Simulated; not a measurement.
# Timings for CH6BNSi: LDA, CCSD(T) and more

CH6BNSi (SMILES [SiH3]N1BC1) has 10 atoms, and is taken here as neutral and with spin multiplicity 1. A run at the CCSD(T)/def2-TZVPP level (219 basis functions) finished in 26 s, on 2 threads of an Intel Xeon 6975P-C (Granite Rapids). Every run below took under a minute.

Neighbour distances include: Si–N 1.72 Å, C–N 1.50 Å, B–N 1.36 Å, B–C 1.54 Å. Single points, computed with an electronic-structure code. Hardware for each run: 2 threads of an Intel Xeon 6975P-C (Granite Rapids).

| Method | Basis | Energy (hartree) | Correlation energy (hartree) | HOMO–LUMO gap (eV) | Dipole (D) | Wall time | Notes |
| --- | --- | --- | --- | --- | --- | --- | --- |
| LDA | def2-TZVPP (219 functions) | −408.56031 | – | 5.19 | – | 0.90 s |  |
| revPBE-D4 | def2-TZVPP (219 functions) | −410.77582 | – | 5.38 | – | 1.4 s |  |
| B97M-V | def2-TZVPP (219 functions) | −410.78356 | – | 5.96 | – | 5.5 s |  |
| r²SCAN-D4 | def2-TZVPP (219 functions) | −410.75278 | – | 5.91 | 0.27 | 2.9 s | also forces |
| HSE06-D4 | def2-TZVPP (219 functions) | −410.56959 | – | 6.78 | – | 2.0 s |  |
| LC-ωPBE | def2-TZVPP (219 functions) | −410.68009 | – | 12.55 | – | 1.9 s |  |
| PBE0-D4 | def2-TZVPP (219 functions) | −410.58404 | – | 7.56 | – | 1.9 s |  |
| B2PLYP | def2-TZVPP (219 functions) | −410.62463 | – | – | – | 3.6 s | 8 frozen orbitals |
| MP2 | def2-QZVPP (421 functions) | −410.12771 | −0.63394 | – | – | 14 s | 8 frozen orbitals |
| RPA@PBE | def2-TZVPP (219 functions) | −410.46081 | −1.02791 | – | – | 3.4 s | 8 frozen orbitals |
| CCSD(T) | def2-TZVPP (219 functions) | −410.13889 | −0.66022 | – | – | 26 s | 8 frozen orbitals |

At the same numerical settings on the same kind of machine, B2PLYP/def2-TZVPP took about 2.5 times as long as revPBE-D4/def2-TZVPP, RPA@PBE/def2-TZVPP about 2.4 times and CCSD(T)/def2-TZVPP about 18 times. No ratio to revPBE-D4/def2-TZVPP is drawn for r²SCAN-D4/def2-TZVPP or MP2/def2-QZVPP, since the runs differ in settings.

The CCSD(T)/def2-TZVPP run was launched with `dft run in.yaml --threads 2 --pin off --events-out ev --progress --plain --max-ram 4352MiB`.

Times are wall-clock times, each measured once on a host shared with other jobs, which makes it rough. The program was a development build of December 2026, and later builds may differ in speed. Unless noted, its times include a search for a lower state from other starts. Results belong to these settings; their convergence is not shown here.
